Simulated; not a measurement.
The cost of calculations on C4H7BN2Si

C4H7BN2Si (SMILES Bc1ncc([SiH3])cn1) has 15 atoms, and is taken here as neutral and with spin multiplicity 1. A run at the CCSD(T)/def2-SVP level (151 basis functions) finished in 26 s, on 2 threads of an Intel Xeon 6975P-C (Granite Rapids). Every run below took under a minute.

Neighbour distances include: Si–C 1.89 Å, C–N 1.33 to 1.35 Å, C–C 1.41 Å, B–C 1.57 Å. Single points, run with an electronic-structure code. Hardware for each run: 2 threads of an Intel Xeon 6975P-C (Granite Rapids).

Method   Basis                       Energy (hartree)  Correlation energy (hartree)  Wall time  Notes
MP2      def2-TZVPP (357 functions)  −579.37486        −1.22987                      19 s       12 frozen orbitals
CCSD(T)  def2-SVP (151 functions)    −578.82942        −1.10836                      26 s       12 frozen orbitals

No cost ratio is given, since the runs differ in settings.

Another geometry was used too. Neighbour distances include: Si–C 1.88 Å, C–N 1.32 to 1.34 Å, C–C 1.40 Å, B–C 1.56 Å. Single point, computed with an electronic-structure code. Settings: def2-SVP (151 functions); no search from other starts. r²SCAN-D4 took 2.5 s on 2 threads of an Intel Xeon 6975P-C (Granite Rapids). Result: energy −579.93105 hartree, HOMO–LUMO gap 2.56 eV.

The CCSD(T)/def2-SVP run was launched with:
    dft run input.yaml --threads 2 --pin off --max-ram 5220MiB --events-out events.jsonl --progress --plain --runs-dir runs

Each time is the wall time of a single run on a host shared with other jobs, which makes it rough. The program was a development build of December 2026, and later builds may differ in speed. Unless noted, its times include a search for a lower state from other starts. The results hold for the settings shown, and need not be converged.
